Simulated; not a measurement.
# What PBE and HSE06 cost for In32HO48

The system is a supercell of composition In32HO48 with a charge of −1 per cell. A run at the HSE06 level (81 atoms, 1×1×1 k mesh) needed 9.8 s, on one NVIDIA H100 GPU and 4 threads of an AMD EPYC 7R13 (Zen 3), building on an earlier run. Every run below took under a minute.

Cell: 81 atoms, edges of 10.289 Å, angles of 90°, 13.45 Å³ per atom. Single points with forces, computed with an electronic-structure code. Settings: no spin polarisation. Hardware for each run: one NVIDIA H100 GPU and 4 threads of an AMD EPYC 7R13 (Zen 3).
- PBE (plane waves to 420 eV with PAW (an earlier set); 2×2×2 shifted mesh; started from an earlier run; also populations and analysis of states): 7.0 s; gap 1.36 eV, largest force 0.068 eV/Å
- r²SCAN (plane waves to 500 eV with PAW (an earlier set); 1×1×1 mesh): 2.6 s; gap 2.91 eV, largest force 0.401 eV/Å
- HSE06 (plane waves to 420 eV with PAW (an earlier set); 1×1×1 mesh; started from an earlier run; also populations and analysis of states): 9.8 s; gap 3.12 eV, largest force 0.558 eV/Å

No ratio to PBE is drawn for r²SCAN or HSE06, since the runs differ in settings. At one k point in this cell, the results of HSE06 may be off.

Another structure of this composition, at the start: 81 atoms, edges of 10.161 Å, angles of 90°, 12.95 Å³ per atom. Relaxation of the atoms, computed with an electronic-structure code. Further output: populations and analysis of states. Settings: plane waves to 420 eV with PAW; a 1×1×1 shifted k mesh; no spin polarisation; symmetry off. HSE06 took 40 s on one NVIDIA GB200 GPU and 8 threads of an Arm Neoverse V2. Result: gap 2.50 eV.

The HSE06 (relaxation) run was launched with `dft run in.yaml --threads 8 --pin off --max-ram 118750MiB --runs-dir r --events-out ev --progress --plain --backend cuda --devices 0, --max-vram 170GiB`.

Each time is the wall time of a single run on a host shared with other jobs, which makes it rough. Other jobs may have used the GPU too. The times of the program are those of a development build of December 2026. Gaps lie between the cell's highest filled and lowest empty level on the k mesh. Results belong to these settings; their convergence is not shown here.
